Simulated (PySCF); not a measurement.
# C5H6F3S at 2 levels of theory: results, times and hardware

C5H6F3S (SMILES CC(=C[S-])CC(F)(F)F) has 15 atoms, and is taken here with a charge of −1 and with spin multiplicity 1. An NMR calculation at the PBE0/pcSseg-1 level (190 basis functions) took 68 s in PySCF, on 1 thread of an Arm Neoverse N1.

Neighbour distances: C–S 1.70 Å, C–F 1.34 to 1.36 Å, C–C 1.35 to 1.51 Å, C–H 1.09 to 1.10 Å. NMR calculations, run with PySCF 2.14.0 (with in-house routines). Settings: pcSseg-1 (190 functions); density fitting. Each one ran with 1 thread of an Arm Neoverse N1.
- BLYP: 66 s; mean C shielding 82.1 ppm, mean H shielding 28.20 ppm, HOMO–LUMO gap 3.36 eV
- PBE0 (also field gradients and fields on a grid): 68 s; mean C shielding 92.5 ppm, mean H shielding 28.18 ppm, HOMO–LUMO gap 5.26 eV

No cost ratio is given, since the runs differ in settings.

Each time is the wall time of a single run on a shared host, where other jobs can slow it. Results belong to these settings; their convergence is not shown here.
